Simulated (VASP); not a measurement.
# RuS2: results and run times by method

The system is a crystal of composition RuS2. A relaxation of cell and atoms at the r²SCAN level (3 atoms, 6×6×4 k mesh) needed 19 min in VASP, with 1 MPI rank on an AMD EPYC (Zen 5).

Starting cell: 3 atoms, space group P6/mmm, edges of 3.590, 3.590 and 3.876 Å, angles of 90°, 90° and 120°, 14.42 Å³ per atom. Relaxations of cell and atoms, run with VASP 6.6.1. Settings: a 6×6×4 k mesh.

| Method | Basis | Relaxed volume (Å³/atom) | Gap (eV) | Wall time | Hardware | Notes |
| --- | --- | --- | --- | --- | --- | --- |
| PBE | PAW (Ru_pv, S), 600 eV | 14.52 | none | 2.8 min | 1 MPI rank, Intel Xeon Platinum 8259CL (Cascade Lake) | no spin polarisation |
| r²SCAN | PAW (Ru_pv, S), 550 eV | 14.44 | none | 19 min | 1 MPI rank, AMD EPYC (Zen 5) | spin-polarised; also populations |

No ratio is drawn from the two times, since the runs differ in hardware and settings. The time of r²SCAN includes a first relaxation with PBE, which took 2.9 min.

Each step of the r²SCAN run was launched with `mpirun -np 1 vasp_std > vasp.out`.

Times are wall-clock times, each measured once on a shared host, where other jobs can slow it. The results hold for the settings shown, and need not be converged.
